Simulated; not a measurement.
# Timings for SnSiPH3: HF and r²SCAN

SnSiPH3 has 6 atoms, and is taken here as neutral and with spin multiplicity 1. A run at the r²SCAN-D4/def2-SVP level (77 basis functions) needed 2.5 s, on 1 thread of an Intel Xeon Platinum 8259CL (Cascade Lake). Every run below took under ten seconds.

Neighbour distances: Si–P 2.01 Å, Sn–H 1.86 Å, Si–H 1.45 Å. No bond of normal length joins SiPH and SnH2, which come within 3.51 Å. Single points, run with an electronic-structure code. Each run used 1 thread of an Intel Xeon Platinum 8259CL (Cascade Lake).
- r²SCAN-D4 (def2-SVP, 77 functions; no search from other starts; core potential): 2.5 s; energy −846.63728 hartree, HOMO–LUMO gap 2.13 eV
- HF (STO-3G, 48 functions): 0.93 s; energy −6587.28092 hartree

No ratio is drawn from the two times, since the runs differ in settings.

The r²SCAN-D4/def2-SVP run was launched with `dft run input.yaml --threads 1 --pin off --max-ram 2610MiB --events-out events.jsonl --progress --plain --runs-dir runs`.

Times are wall-clock times, each measured once on a shared host, where other jobs can slow it. The program was a development build of December 2026, and later builds may differ in speed. Unless noted, its times include a search for a lower state from other starts. Results belong to these settings; their convergence is not shown here.
